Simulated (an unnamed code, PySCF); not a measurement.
# The cost of calculations on C5H6N4

C5H6N4 (SMILES Cc1nn(C)nc1C#N) has 15 atoms, and is taken here as neutral and with spin multiplicity 1. An NMR calculation at the PBE0/pcSseg-1 level (183 basis functions) finished in 45 s in PySCF, on 1 thread of an Arm Neoverse N1.

Neighbour distances: N–N 1.30 to 1.32 Å, C–N 1.15 to 1.43 Å, C–C 1.40 to 1.48 Å, C–H 1.09 Å. NMR calculations, computed with PySCF 2.14.0 (with in-house routines). Settings: density fitting. Hardware for each run: 1 thread of an Arm Neoverse N1.

| Method | Basis | Mean C shielding (ppm) | Mean H shielding (ppm) | HOMO–LUMO gap (eV) | Wall time | Notes |
| --- | --- | --- | --- | --- | --- | --- |
| KT3 | pcSseg-1 (183 functions) | 99.4 | 28.18 | 4.64 | 34 s | continuum solvent, acetone |
| PBE0 | pcSseg-1 (183 functions) | 95.6 | 28.27 | 6.73 | 45 s | also field gradients |
| ωB97X | 6-31++G** (198 functions) | 114.3 | 28.59 | 10.99 | 73 s | also fields on a grid |

No ratio to KT3/pcSseg-1 is drawn for PBE0/pcSseg-1 or ωB97X/6-31++G**, since the runs differ in settings.

Neighbour distances: N–N 1.30 to 1.32 Å, C–N 1.15 to 1.43 Å, C–C 1.40 to 1.48 Å, C–H 1.09 Å. Single point, computed with the unnamed code. Settings: def2-SVP (156 functions); no search from other starts. r²SCAN-D4 result: energy −412.57228 hartree.

The r²SCAN-D4/def2-SVP run was launched with `dft run input.yaml --threads 4 --pin off --max-ram 7830MiB --events-out events.jsonl --progress --plain --runs-dir runs`.

Each time is the wall time of a single run on a shared host, where other jobs can slow it. The unnamed code was a development build of December 2026. Results belong to these settings; their convergence is not shown here.
